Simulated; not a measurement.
CH6AlNSi: results and run times by method

CH6AlNSi (SMILES [AlH2][CH]1N[SiH2]1) has 10 atoms, and is taken here as neutral and with spin multiplicity 1. A run at the CCSD(T)/def2-TZVPP level (230 basis functions) needed 89 s, on 2 threads of an Arm Neoverse V2. Every run below took under five minutes.

Neighbour distances include: Si–N 1.72 Å, Si–C 1.86 Å, Al–C 1.92 Å, C–N 1.51 Å. Single points, run with an electronic-structure code. Hardware for each run: 2 threads of an Arm Neoverse V2.

Method      Basis                       Energy (hartree)  Correlation energy (hartree)  HOMO–LUMO gap (eV)  Dipole (D)  Wall time  Notes
LDA         def2-TZVPP (230 functions)  −625.32938        –                             3.29                –           1.7 s
revPBE-D4   def2-TZVPP (230 functions)  −628.26809        –                             3.43                –           2.8 s
B97M-V      def2-TZVPP (230 functions)  −628.25514        –                             3.80                –           14 s
r²SCAN-D4   def2-TZVPP (230 functions)  −628.27900        –                             3.90                2.00        7.0 s      also forces
HSE06-D4    def2-TZVPP (230 functions)  −628.02252        –                             4.53                –           4.1 s
PBE0-D4     def2-TZVPP (230 functions)  −628.04102        –                             5.29                –           3.9 s
r²SCANh-D4  def2-TZVPP (230 functions)  −628.27036        –                             4.59                –           7.0 s
PBE-QIDH    def2-TZVPP (230 functions)  −627.84614        –                             –                   –           7.5 s      12 frozen orbitals
MP2         def2-QZVPP (434 functions)  −627.30010        −0.62275                      –                   –           26 s       12 frozen orbitals
RPA@PBE     def2-TZVPP (230 functions)  −627.62000        −1.01577                      –                   –           7.0 s      12 frozen orbitals
CCSD(T)     def2-TZVPP (230 functions)  −627.30627        −0.65001                      –                   –           89 s       12 frozen orbitals

At the same numerical settings on the same kind of machine, PBE-QIDH/def2-TZVPP took about 4.4 times as long as LDA/def2-TZVPP, RPA@PBE/def2-TZVPP about 4.1 times and CCSD(T)/def2-TZVPP about 52 times. No ratio to LDA/def2-TZVPP is drawn for r²SCAN-D4/def2-TZVPP or MP2/def2-QZVPP, since the runs differ in settings.

The CCSD(T)/def2-TZVPP run was launched with:
    dft run in.yaml --threads 2 --pin off --events-out ev --progress --plain --max-ram 4352MiB

Each time is the wall time of a single run on a host shared with other jobs, which makes it rough. The program was a development build of December 2026, and later builds may differ in speed. Unless noted, its times include a search for a lower state from other starts. The results hold for the settings shown, and need not be converged.
